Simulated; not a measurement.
# In2Ga3 at 8 levels of theory: results, times and hardware

In2Ga3 has 5 atoms, and is taken here as neutral and with spin multiplicity 2. A run at the RPA@PBE/def2-TZVP level (244 basis functions) finished in 25 s, on 4 threads of an Arm Neoverse V1, building on an earlier run. Every run below took under five minutes.

Neighbour distances: In–Ga 2.68 to 3.27 Å, Ga–Ga 2.54 Å. Single points, computed with an electronic-structure code. Settings: unrestricted; no search from other starts. Each one ran with 4 threads of an Arm Neoverse V1.

| Method | Basis | Energy (hartree) | Correlation energy (hartree) | Dipole (D) | Wall time | Notes |
| --- | --- | --- | --- | --- | --- | --- |
| PBE-D4 | def2-TZVP (244 functions) | −6154.07878 | – | – | 12 s | core potential; started from an earlier run |
| r²SCAN-D4 | def2-TZVP (244 functions) | −6155.02242 | – | – | 32 s | core potential; started from an earlier run |
| HF | STO-3G (108 functions) | −17068.84833 | – | – | 52 s |  |
| HSE06-D4 | def2-TZVP (244 functions) | −6154.16170 | – | – | 26 s | core potential; started from an earlier run |
| PBE0-D4 | def2-TZVP (244 functions) | −6154.16267 | – | 1.71 | 34 s | core potential; started from an earlier run; also forces |
| PBE-QIDH | def2-TZVP (244 functions) | −6152.70630 | – | – | 68 s | 35 frozen orbitals; core potential; started from an earlier run |
| MP2 | def2-TZVP (244 functions) | −6149.39705 | −1.20235 | – | 43 s | 35 frozen orbitals; core potential; started from an earlier run |
| RPA@PBE | def2-TZVP (244 functions) | −6149.81211 | −1.73192 | – | 25 s | 35 frozen orbitals; core potential; started from an earlier run |

No ratio to PBE-D4/def2-TZVP is drawn for the higher levels, because of different settings or a start from an earlier run. ⟨S²⟩ of the unrestricted determinant reaches 3.99, against 0.75 for a pure spin state.

The RPA@PBE/def2-TZVP run was launched with `dft run in.yaml --threads 4 --pin off --events-out ev --progress --plain --max-ram 4787MiB`.

Each time is the wall time of a single run on a shared host, where other jobs can slow it. The times of the program are those of a development build of December 2026. The results hold for the settings shown, and need not be converged.
